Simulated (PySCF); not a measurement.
C5H9NO: results and run times by method

C5H9NO (SMILES O=CN1CCCC1) has 16 atoms, and is taken here as neutral and with spin multiplicity 1. An NMR calculation at the PBE0/pcSseg-2 level (378 basis functions) took 56 s in PySCF, on 1 thread of an Intel Xeon 6975P-C (Granite Rapids). Every run below took under five minutes.

Neighbour distances: C–O 1.21 Å, C–N 1.34 to 1.46 Å, C–C 1.52 to 1.53 Å, C–H 1.09 to 1.11 Å. NMR calculations, computed with PySCF 2.14.0 (with in-house routines). Settings: pcSseg-2 (378 functions); density fitting. Hardware for each run: 1 thread of an Intel Xeon 6975P-C (Granite Rapids).

Method   Mean C shielding (ppm)  Mean H shielding (ppm)  HOMO–LUMO gap (eV)  Wall time  Notes
KT3      121.4                   28.25                   5.16                68 s
B97-2    121.6                   28.34                   7.04                47 s
PBE0     121.8                   28.22                   7.29                56 s       also field gradients and fields on a grid
ωB97X-D  121.6                   28.38                   10.84               63 s

With matching settings and hardware, ωB97X-D took about as long as KT3. No ratio to KT3 is drawn for PBE0, since the runs differ in settings.

Each time is the wall time of a single run on a shared host, where other jobs can slow it. Results belong to these settings; their convergence is not shown here.
